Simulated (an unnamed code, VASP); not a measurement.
# KSnH3 at 2 levels of theory: results, times and hardware

The system is a crystal of composition KSnH3. A relaxation of cell and atoms at the r²SCAN+rVV10 level (10 atoms, 6×6×4 k mesh) needed 73 min in VASP, with 1 MPI rank on an AMD EPYC (Zen 5).

Starting cell: 10 atoms, space group P6_3/mmc, edges of 5.482, 5.482 and 6.734 Å, angles of 90°, 90° and 120°, 17.53 Å³ per atom. Relaxation of cell and atoms, run with VASP 6.6.1. Settings: plane waves to 600 eV with PAW (H, K_sv, Sn_d); a 6×6×4 k mesh; no spin polarisation. r²SCAN+rVV10 took 73 min with 1 MPI rank on an AMD EPYC (Zen 5). Result: relaxed volume 17.07 Å³/atom, no gap.

The time of r²SCAN+rVV10 includes a first step with PBE, which took 1.9 min.

Starting cell: 10 atoms, space group P6_3/mmc, edges of 6.240, 6.240 and 5.559 Å, angles of 90°, 90° and 120°, 18.74 Å³ per atom. Relaxation of cell and atoms, run with the unnamed code. Settings: plane waves to 420 eV with PAW; a 6×6×6 k mesh; no spin polarisation; PBEsol. Result: relaxed volume 17.53 Å³/atom, no gap.

Each step of the r²SCAN+rVV10 run was launched with `mpirun -np 1 vasp_std > vasp.out`.

Times are wall-clock times, each measured once on a shared host, where other jobs can slow it. The unnamed code was a development build of December 2026. Results belong to these settings; their convergence is not shown here.
